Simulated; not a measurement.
# BeZr32O64 at 2 levels of theory: results, times and hardware

The system is a supercell of composition BeZr32O64. A run at the HSE06 level (97 atoms, 1×1×1 shifted k mesh) took 53 s, on one NVIDIA GB300 GPU and 8 threads of an Arm Neoverse V2.

Cell: 97 atoms, edges of 10.256, 10.423 and 10.590 Å, angles of 90°, 99.6° and 90°, 11.51 Å³ per atom. Single point with forces, populations and analysis of states, run with an electronic-structure code. Settings: plane waves to 420 eV with PAW; a 1×1×1 shifted k mesh; no spin polarisation; symmetry off. HSE06 took 53 s on one NVIDIA GB300 GPU and 8 threads of an Arm Neoverse V2. Result: gap 1.41 eV, largest force 0.551 eV/Å.

The forces show that the atoms are well away from equilibrium.

Starting cell: 97 atoms, edges of 10.256, 10.423 and 10.590 Å, angles of 90°, 99.6° and 90°, 11.51 Å³ per atom. Its atoms' positions may differ from those above. Relaxation of the atoms, computed with an electronic-structure code. Further output: populations. Settings: plane waves to 420 eV with PAW; a 1×1×1 shifted k mesh; no spin polarisation; symmetry off. PBEsol took 13 s on one NVIDIA GB300 GPU and 8 threads of an Arm Neoverse V2. Result: gap 0.75 eV.

The HSE06 run was launched with `dft run in.yaml --threads 8 --pin off --max-ram 118750MiB --runs-dir r --events-out ev --progress --plain --backend cuda --devices 0,`.

Each time is the wall time of a single run on a host shared with other jobs, which makes it rough. Other jobs may have used the GPU too. The program was a development build of December 2026, and later builds may differ in speed. Gaps lie between the cell's highest filled and lowest empty level on the k mesh. The results hold for the settings shown, and need not be converged.
